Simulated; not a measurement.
# GaBH2F at 6 levels of theory: results, times and hardware

GaBH2F has 5 atoms, and is taken here as neutral and with spin multiplicity 2. A run at the CCSD(T)/def2-TZVPP level (138 basis functions) needed 86 s, on 2 threads of an Arm Neoverse V1. Every run below took under five minutes.

Neighbour distances: Ga–F 1.77 Å, Ga–B 2.01 Å, Ga–H 1.55 Å, B–H 1.18 Å. Single points, computed with an electronic-structure code. Settings: def2-TZVPP (138 functions); unrestricted. Each one ran with 2 threads of an Arm Neoverse V1.

| Method | Energy (hartree) | Correlation energy (hartree) | Wall time | Notes |
| --- | --- | --- | --- | --- |
| PBE-D4 | −2050.30315 | – | 4.2 s |  |
| r²SCAN-D4 | −2050.66767 | – | 11 s |  |
| B3LYP-D4 | −2050.79817 | – | 4.6 s |  |
| PBE0-D4 | −2050.34921 | – | 4.8 s |  |
| ωB97M-V | −2050.58694 | – | 30 s |  |
| CCSD(T) | −2049.12708 | −0.58150 | 86 s | 11 frozen orbitals |

No ratio to PBE-D4 is drawn for the higher levels, because of different settings or searches for a lower state.

The CCSD(T) run was launched with `dft run in.yaml --threads 2 --pin off --events-out ev --progress --plain --max-ram 4352MiB`.

Each time is the wall time of a single run on a host shared with other jobs, which makes it rough. The times of the program are those of a development build of December 2026. Unless noted, its times include a search for a lower state from other starts. The results hold for the settings shown, and need not be converged.
